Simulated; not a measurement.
# The cost of calculations on PbBr2

PbBr2 has 3 atoms, and is taken here with a charge of +1 and with spin multiplicity 2. A run at the PBE0-D4/def2-SVP level (90 basis functions) needed 9.5 s, on 4 threads of an Intel Xeon at 2.5 GHz (Skylake/Cascade Lake). Every run below took under five minutes.

Neighbour distances: Pb–Br 2.55 Å. Single points, run with an electronic-structure code. Settings: unrestricted; core potential. Each one ran with 4 threads of an Intel Xeon at 2.5 GHz (Skylake/Cascade Lake).

| Method | Basis | Energy (hartree) | Wall time | Notes |
| --- | --- | --- | --- | --- |
| LDA | def2-TZVPP | −5333.58672 | 34 s |  |
| PBE-D4 | def2-TZVPP | −5340.23211 | 72 s |  |
| r²SCAN-D4 | def2-TZVPP | −5341.02360 | 1.8 min |  |
| B3LYP-D4 | def2-TZVPP | −5341.09085 | 32 s |  |
| PBE0-D4 | def2-SVP (90 functions) | −5339.73251 | 9.5 s |  |
| ωB97M-V | def2-TZVPP | −5340.59140 | 50 s |  |
| B2PLYP | def2-TZVPP | −5339.96615 | 30 s | 22 frozen orbitals |

No ratio to PBE-D4/def2-TZVPP is drawn for the higher levels, because of different settings or searches for a lower state.

The PBE0-D4/def2-SVP run was launched with `dft run input.yaml --threads 4 --pin off --max-ram 10240MiB --backend cpu --events-out ev --progress --plain --runs-dir out`.

Times are wall-clock times, each measured once on a shared host, where other jobs can slow it. The times of the program are those of a development build of December 2026. Unless noted, its times include a search for a lower state from other starts. The results hold for the settings shown, and need not be converged.
